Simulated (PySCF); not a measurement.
# C4H4O2 at 2 levels of theory: results, times and hardware

C4H4O2 (SMILES O=C1CC=CO1) has 10 atoms, and is taken here as neutral and with spin multiplicity 1. An NMR calculation at the PBE0/pcSseg-1 level (122 basis functions) took 7.1 s in PySCF, on 1 thread of an Arm Neoverse V2. Every run below took under a minute.

Neighbour distances: C–O 1.19 to 1.37 Å, C–C 1.33 to 1.52 Å, C–H 1.07 to 1.09 Å. NMR calculation with field gradients, computed with PySCF 2.14.0 (with in-house routines). Settings: pcSseg-1 (122 functions); density fitting. PBE0 took 7.1 s on 1 thread of an Arm Neoverse V2. Result: mean C shielding 66.9 ppm, mean H shielding 27.03 ppm, HOMO–LUMO gap 6.82 eV.

Another geometry was used too. Neighbour distances: C–O 1.19 to 1.37 Å, C–C 1.33 to 1.52 Å, C–H 1.09 to 1.10 Å. Single point, computed with PySCF 2.14.0 (with in-house routines). Settings: ma-def2-TZVP (234 functions); density fitting; continuum solvent, dimethylsulfoxide. ωB97X-D3(BJ) took 13 s on 1 thread of an Arm Neoverse V1. Result: energy −305.49187 hartree, HOMO–LUMO gap 10.70 eV, dipole 5.17 D.

Each time is the wall time of a single run on a shared host, where other jobs can slow it. Results belong to these settings; their convergence is not shown here.
